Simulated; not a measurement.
The cost of calculations on Si2F2

Si2F2 (SMILES F[Si](F)=[Si]) has 4 atoms, and is taken here as neutral and with spin multiplicity 3, which need not be its ground state. A run at the CCSD(T)/def2-TZVPP level (146 basis functions) finished in 34 s, on 1 thread of an Intel Xeon 6975P-C (Granite Rapids). Every run below took under a minute.

Neighbour distances: Si–Si 2.30 Å, Si–F 1.61 Å. Single points, computed with an electronic-structure code. Settings: unrestricted. Each one ran with 1 thread of an Intel Xeon 6975P-C (Granite Rapids).

Method   Basis                       Energy (hartree)  Correlation energy (hartree)  Dipole (D)  Wall time  Notes
PBE0     def2-TZVPD (166 functions)  −778.37608        –                             0.57        6.6 s      also forces
CCSD(T)  def2-TZVPP (146 functions)  −777.61424        −0.71776                      –           34 s       12 frozen orbitals

No cost ratio is given, since the runs differ in settings.

Another geometry was used too. Neighbour distances: Si–Si 2.19 Å, Si–F 1.64 Å. Single point, run with an electronic-structure code. Settings: def2-SVP (64 functions); unrestricted; no search from other starts. r²SCAN-D4 took 1.6 s on 1 thread of an Intel Xeon 6975P-C (Granite Rapids). Result: energy −778.19991 hartree.

The CCSD(T)/def2-TZVPP run was launched with:
    dft run input.yaml --threads 1 --pin off --max-ram 2610MiB --events-out events.jsonl --progress --plain --runs-dir runs

Times are wall-clock times, each measured once on a shared host, where other jobs can slow it. The times of the program are those of a development build of December 2026. Unless noted, its times include a search for a lower state from other starts. Results belong to these settings; their convergence is not shown here.
